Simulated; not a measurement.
# How long does r²SCAN take for CH4MgO2?

CH4MgO2 (SMILES [OH][Mg-]1[CH2][OH+]1) has 8 atoms, and is taken here as neutral and with spin multiplicity 1. A run at the r²SCAN-D4/def2-SVP level (80 basis functions) took 4.5 s, on 1 thread of an AMD EPYC (Zen 3). Every run below took under ten seconds.

Neighbour distances include: Mg–O 1.68 to 2.24 Å, Mg–C 2.03 Å, C–O 1.42 Å, O–H 0.95 to 0.97 Å. Single points, run with an electronic-structure code. Hardware for each run: 1 thread of an AMD EPYC (Zen 3).

| Method | Basis | Energy (hartree) | Wall time | Notes |
| --- | --- | --- | --- | --- |
| r²SCAN-D4 | def2-SVP (80 functions) | −390.68264 | 4.5 s | no search from other starts |
| HF | STO-3G (28 functions) | −384.48701 | 0.95 s |  |

No cost ratio is given, since the runs differ in settings.

The r²SCAN-D4/def2-SVP run was launched with `dft run input.yaml --threads 1 --pin off --max-ram 2610MiB --events-out events.jsonl --progress --plain --runs-dir runs`.

Each time is the wall time of a single run on a host shared with other jobs, which makes it rough. The times of the program are those of a development build of December 2026. Unless noted, its times include a search for a lower state from other starts. Results belong to these settings; their convergence is not shown here.
